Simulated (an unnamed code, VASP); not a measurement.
# InSbSe4: results and run times by method

The system is a crystal of composition InSbSe4. A relaxation of cell and atoms at the r²SCAN+rVV10 level (6 atoms, 4×4×4 k mesh) finished in 30 min in VASP, with 1 MPI rank on an Intel Xeon.

Starting cell: 6 atoms, space group P4/mmm, edges of 5.341, 5.341 and 5.409 Å, angles of 90°, 25.71 Å³ per atom. Relaxation of cell and atoms, run with VASP 6.6.1. Settings: plane waves to 550 eV with PAW (In_d, Sb, Se); a 4×4×4 k mesh; no spin polarisation. r²SCAN+rVV10 took 30 min with 1 MPI rank on an Intel Xeon. Result: relaxed volume 26.06 Å³/atom, no gap.

The time of r²SCAN+rVV10 includes a first relaxation with PBE, which took 3.7 min.

Starting cell: 6 atoms, space group P4/mmm, edges of 4.987, 4.987 and 7.177 Å, angles of 90°, 29.75 Å³ per atom. Relaxation of cell and atoms, computed with the unnamed code. Settings: plane waves to 420 eV with PAW; a 4×4×4 k mesh; no spin polarisation; PBEsol. Result: relaxed volume 25.71 Å³/atom, no gap.

Each step of the r²SCAN+rVV10 run was launched with `mpirun -np 1 vasp_std > vasp.out`.

Each time is the wall time of a single run on a host shared with other jobs, which makes it rough. The unnamed code was a development build of December 2026. The results hold for the settings shown, and need not be converged.
